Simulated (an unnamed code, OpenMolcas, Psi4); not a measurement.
Timings for CH6Sn: PBE, CCSD(T) and more

CH6Sn has 8 atoms, and is taken here with a charge of +1 and with spin multiplicity 2. A run at the CCSD(T)/def2-SVP level (70 basis functions) took 28 s in the unnamed code, on 1 thread of an Arm Neoverse V2.

Neighbour distances: Sn–C 2.14 Å, Sn–H 1.71 Å, C–H 1.09 Å. Single points, run with the unnamed code. Settings: def2-SVP (70 functions); unrestricted; core potential. Each run used 1 thread of an Arm Neoverse V2.

Method    Energy (hartree)  Correlation energy (hartree)  Wall time  Notes
BLYP      −255.46758        –                             27 s
PBE       −255.48527        –                             27 s
r²SCAN    −255.60915        –                             17 s
HF        −254.28589        –                             2.9 s
B3LYP     −255.63545        –                             17 s
HSE06     −255.50266        –                             17 s
PBE0      −255.50750        –                             11 s
B2PLYP    −255.22028        –                             10 s       5 frozen orbitals
MP2       −254.52773        −0.24184                      4.2 s      5 frozen orbitals
RPA@PBE0  −254.69859        −0.43092                      16 s       5 frozen orbitals
CCSD(T)   −254.58023        −0.29434                      28 s       5 frozen orbitals

No ratio to PBE is drawn for the higher levels, because of different settings or searches for a lower state. MP2 gives 82 % of the correlation energy of CCSD(T).

The geometry is the same as above. Single points, run with Psi4 1.11. Settings: def2-SVP (70 functions); unrestricted; core potential. Each one ran with 1 thread of an Intel Xeon 6975P-C (Granite Rapids).

Method   Energy (hartree)  Correlation energy (hartree)  Notes
ωB97M-V  −255.43508        –
B2PLYP   −255.19971        –                             5 frozen orbitals
MP3      −254.53551        −0.28329                      5 frozen orbitals

The geometry is the same as above. Single points, computed with OpenMolcas 26.06. Settings: def2-SVP (70 functions); core potential. Each one ran with 1 thread of an Arm Neoverse V1.

Method   Energy (hartree)  Notes
PBE      −255.48527        unrestricted
r²SCAN   −255.60909        unrestricted
HF       −254.28589        unrestricted
PBE0     −255.50750        unrestricted
CCSD(T)  −254.58022        5 frozen orbitals; restricted open-shell

The CCSD(T) (unnamed code) run was launched with:
    dft run run.yaml --threads 1 --pin off --max-ram 3480MiB --events-out events.jsonl --progress --plain --runs-dir runs

Each time is the wall time of a single run on a host shared with other jobs, which makes it rough. The unnamed code was a development build of December 2026, and later builds may differ in speed. Unless noted, its times include a search for a lower state from other starts. Results belong to these settings; their convergence is not shown here.
